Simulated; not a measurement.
# Lu2Ir: results and run times by method

The system is a crystal of composition Lu2Ir. A run at the r²SCAN level (3 atoms, 12×12×12 k mesh) finished in 44 s, on 1 thread of an Intel Xeon 6975P-C (Granite Rapids). Every run below took under a minute.

Cell: 3 atoms, space group Fm-3m, edges of 4.712 Å, angles of 60°, 24.66 Å³ per atom. Single points with forces, stress, bands on a path, DOS, Bader charges and populations, computed with an electronic-structure code. Settings: a 12×12×12 k mesh; no spin polarisation. Hardware for each run: 1 thread of an Intel Xeon 6975P-C (Granite Rapids).

| Method | Basis | Gap (eV) | Pressure (GPa) | Wall time | Notes |
| --- | --- | --- | --- | --- | --- |
| PBE | PAW, 420 eV | none | 0.0 | 32 s | also fields on a grid |
| r²SCAN | PAW, 500 eV | none | −2.0 | 44 s |  |

No cost ratio is given, since the runs differ in settings.

The r²SCAN run was launched with `dft run input.yaml --threads 1 --pin off --max-ram 2048MiB --backend cpu --events-out ev --progress --plain --runs-dir out`.

Times are wall-clock times, each measured once on a host shared with other jobs, which makes it rough. The program was a development build of December 2026, and later builds may differ in speed. The results hold for the settings shown, and need not be converged.
